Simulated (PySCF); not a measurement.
What KT3 and PBE0 cost for C5H12GeO2

C5H12GeO2 (SMILES C[O][GeH]([O]C)[CH]1CC1) has 20 atoms, and is taken here as neutral and with spin multiplicity 1. An NMR calculation at the PBE0/pcSseg-1 level (220 basis functions) finished in 2.2 min in PySCF, on 1 thread of an Intel Xeon at 2.5 GHz. Every run below took under five minutes.

Neighbour distances include: Ge–O 1.78 Å, Ge–C 1.92 Å, C–O 1.40 Å, C–C 1.49 to 1.51 Å. NMR calculations, computed with PySCF 2.14.0 (with in-house routines). Settings: pcSseg-1 (220 functions); density fitting. Each one ran with 1 thread of an Intel Xeon at 2.5 GHz.

Method  Mean C shielding (ppm)  Mean H shielding (ppm)  HOMO–LUMO gap (eV)  Wall time  Notes
KT3     158.9                   28.87                   6.39                2.4 min
PBE0    161.9                   28.85                   8.72                2.2 min    also field gradients and fields on a grid

No ratio is drawn from the two times, since the runs differ in settings.

Each time is the wall time of a single run on a host shared with other jobs, which makes it rough. The results hold for the settings shown, and need not be converged.
